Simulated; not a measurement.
Timings for Li2Mg: PBE and r²SCAN

The system is a crystal of composition Li2Mg. A relaxation of cell and atoms at the r²SCAN level (6 atoms, 12×12×6 k mesh) finished in 12 min, on 1 thread of a virtual AMD Turin (Zen 5).

Starting cell: 6 atoms, space group C2/m, edges of 5.744, 5.744 and 7.017 Å, angles of 107.5°, 107.5° and 33.5°, 20.21 Å³ per atom. Relaxations of cell and atoms, run with an electronic-structure code. Settings: a 12×12×6 k mesh; no spin polarisation.

Method  Basis        Relaxed volume (Å³/atom)  Gap (eV)  Wall time  Hardware                                       Notes
PBE     PAW, 420 eV  20.32                     none      2.5 min    1 thread, Intel Xeon 6975P-C (Granite Rapids)
r²SCAN  PAW, 500 eV  20.55                     none      12 min     1 thread, virtual AMD Turin (Zen 5)            also fields on a grid

No ratio is drawn from the two times, since the runs differ in hardware and settings.

The r²SCAN run was launched with:
    dft run input.yaml --threads 1 --pin off --max-ram 3072MiB --backend cpu --events-out ev --progress --plain --runs-dir out

Times are wall-clock times, each measured once on a shared host, where other jobs can slow it. The times of the program are those of a development build of December 2026. Results belong to these settings; their convergence is not shown here.
